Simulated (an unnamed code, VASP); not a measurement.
# What PBE and r²SCAN cost for VSi2

The system is a crystal of composition VSi2. A run at the r²SCAN level (6 atoms, 6×6×4 k mesh) took 5.0 min in VASP, with 1 MPI rank on an Intel Xeon (Emerald Rapids).

Starting cell: 6 atoms, space group Cmcm, edges of 6.923, 6.923 and 3.535 Å, angles of 90°, 90° and 150.7°, 13.83 Å³ per atom. Relaxation of cell and atoms, run with the unnamed code. Settings: plane waves to 420 eV with PAW; a 6×6×6 k mesh; no spin polarisation; PBE. Result: relaxed volume 13.16 Å³/atom, no gap.

Another cell: 6 atoms, space group Cmcm, edges of 3.264, 6.293 and 3.498 Å, angles of 90°, 90° and 75°, 11.57 Å³ per atom. Single point with forces and stress, computed with VASP 6.6.1. Settings: plane waves to 520 eV with PAW (Si, V_sv); a 6×6×4 k mesh; no spin polarisation. r²SCAN took 5.0 min with 1 MPI rank on an Intel Xeon (Emerald Rapids). Result: no gap, pressure 20.3 GPa, largest force 0.017 eV/Å.

The time of r²SCAN includes a first step with PBE, which took 72 s.

Each step of the r²SCAN run was launched with `mpirun -np 1 vasp_std > vasp.out`.

Times are wall-clock times, each measured once on a shared host, where other jobs can slow it. The unnamed code was a development build of December 2026. The 6×6×4 mesh is coarse, and a denser one would cost more. Results belong to these settings; their convergence is not shown here.
